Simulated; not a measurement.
# The cost of calculations on GaGeH5Te

GaGeH5Te (SMILES [GaH2][Te][GeH3]) has 8 atoms, and is taken here as neutral and with spin multiplicity 3, which need not be its ground state. A run at the B97M-V/ANO-RCC-VTZP level (224 basis functions) took 2.1 min, on 4 threads of an Arm Neoverse V2. Every run below took under five minutes.

Neighbour distances: Ge–Te 2.56 Å, Ga–Te 2.51 Å, Ge–H 1.53 to 1.54 Å, Ga–H 1.56 Å. Single points, computed with an electronic-structure code. Each run used 4 threads of an Arm Neoverse V2.

| Method | Basis | Energy (hartree) | Wall time | Notes |
| --- | --- | --- | --- | --- |
| PBEsol | def2-mTZVP (123 functions) | −4301.14884 | 12 s | restricted open-shell; scalar-relativistic; core potential |
| B97M-V | ANO-RCC-VTZP (224 functions) | −10837.17285 | 2.1 min | unrestricted |

No cost ratio is given, since the runs differ in settings.

The B97M-V/ANO-RCC-VTZP run was launched with `dft run in.yaml --threads 4 --pin off --events-out ev --progress --plain --max-ram 10444MiB`.

Times are wall-clock times, each measured once on a shared host, where other jobs can slow it. The program was a development build of December 2026, and later builds may differ in speed. Unless noted, its times include a search for a lower state from other starts. Results belong to these settings; their convergence is not shown here.
